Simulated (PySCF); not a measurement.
C5H10FOP: results and run times by method

C5H10FOP (SMILES CC(C)C(F)=PCO) has 18 atoms, and is taken here as neutral and with spin multiplicity 1. A TDDFT calculation at the PBE0/def2-SVPD level (250 basis functions) took 51 s in PySCF, on 1 thread of an Arm Neoverse V2. Every run below took under a minute.

Neighbour distances include: C–P 1.68 to 1.89 Å, C–F 1.36 Å, C–O 1.40 Å, C–C 1.50 to 1.53 Å. TDDFT calculations with polarisability, computed with PySCF 2.14.0 (with in-house routines). Settings: def2-SVPD (250 functions); density fitting. Hardware for each run: 1 thread of an Arm Neoverse V2.

Method  Lowest singlet excitation (eV)  HOMO–LUMO gap (eV)  Wall time  Notes
OPBE    3.86                            3.52                31 s       3 singlets and 2 triplets; Tamm–Dancoff; continuum solvent, water
PBE0    4.35                            5.37                51 s       6 singlets and 2 triplets

No ratio is drawn from the two times, since the runs differ in settings.

Times are wall-clock times, each measured once on a shared host, where other jobs can slow it. Results belong to these settings; their convergence is not shown here.
